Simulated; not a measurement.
# What r²SCAN and CCSD(T) cost for C5H5Cl3O

C5H5Cl3O (SMILES C=CC(=O)CC(Cl)(Cl)Cl) has 14 atoms, and is taken here as neutral and with spin multiplicity 1. A run at the CCSD(T)/def2-SVP level (163 basis functions) finished in 66 s, on 4 threads of an Arm Neoverse V2. Every run below took under five minutes.

Neighbour distances: C–Cl 1.79 to 1.80 Å, C–O 1.21 Å, C–C 1.34 to 1.54 Å, C–H 1.09 to 1.10 Å. Single points, computed with an electronic-structure code. Each run used 4 threads of an Arm Neoverse V2.

| Method | Basis | Energy (hartree) | Correlation energy (hartree) | Wall time | Notes |
| --- | --- | --- | --- | --- | --- |
| MP2 | def2-TZVPP (382 functions) | −1647.31119 | −1.61076 | 17 s | 21 frozen orbitals |
| CCSD(T) | def2-SVP (163 functions) | −1646.29197 | −1.37228 | 66 s | 21 frozen orbitals |

No ratio is drawn from the two times, since the runs differ in settings.

Another geometry was used too. Neighbour distances: C–Cl 1.78 to 1.79 Å, C–O 1.20 Å, C–C 1.33 to 1.54 Å, C–H 1.08 to 1.09 Å. Single point, computed with an electronic-structure code. Settings: def2-SVP (163 functions); no search from other starts. r²SCAN-D4 took 3.3 s on 4 threads of an Arm Neoverse V2. Result: energy −1648.45815 hartree.

The CCSD(T)/def2-SVP run was launched with `dft run input.yaml --threads 4 --pin off --max-ram 7830MiB --events-out events.jsonl --progress --plain --runs-dir runs`.

Times are wall-clock times, each measured once on a shared host, where other jobs can slow it. The program was a development build of December 2026, and later builds may differ in speed. Unless noted, its times include a search for a lower state from other starts. The results hold for the settings shown, and need not be converged.
